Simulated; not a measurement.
The cost of calculations on C20H6F6S6

C20H6F6S6 (SMILES FC(F)(F)c1cc2sc(-c3cc4sc(-c5cc6sc(C(F)(F)F)cc6s5)cc4s3)cc2s1) has 38 atoms, and is taken here as neutral and with spin multiplicity 1. A run at the PBE0-D4/def2-TZVP level (1064 basis functions) took 16 s, on one NVIDIA H100 GPU and 2 threads of an AMD EPYC 7R13 (Zen 3), building on an earlier run. Every run below took under a minute.

Neighbour distances: C–S 1.74 to 1.77 Å, C–F 1.35 to 1.36 Å, C–C 1.38 to 1.50 Å, C–H 1.10 Å. Single points, run with an electronic-structure code. Settings: def2-TZVP (1064 functions); no search from other starts; density fitting; started from an earlier run. Hardware for each run: one NVIDIA H100 GPU and 2 threads of an AMD EPYC 7R13 (Zen 3).

Method     Energy (hartree)  HOMO–LUMO gap (eV)  Wall time  Notes
PBE-D4     −3752.18395       1.81                7.0 s
r²SCAN-D4  −3753.81933       1.94                9.0 s
PBE0-D4    −3752.37745       3.09                16 s       also forces

No ratio to PBE-D4 is drawn for r²SCAN-D4 or PBE0-D4, because of different settings or a start from an earlier run.

The PBE0-D4 run was launched with:
    dft run in.yaml --threads 2 --pin off --events-out ev --progress --plain --max-ram 20480MiB --backend cuda --devices 0, --max-vram 18GiB

Each time is the wall time of a single run on a shared host, where other jobs can slow it. Other jobs may have used the GPU too. The program was a development build of December 2026, and later builds may differ in speed. Results belong to these settings; their convergence is not shown here.
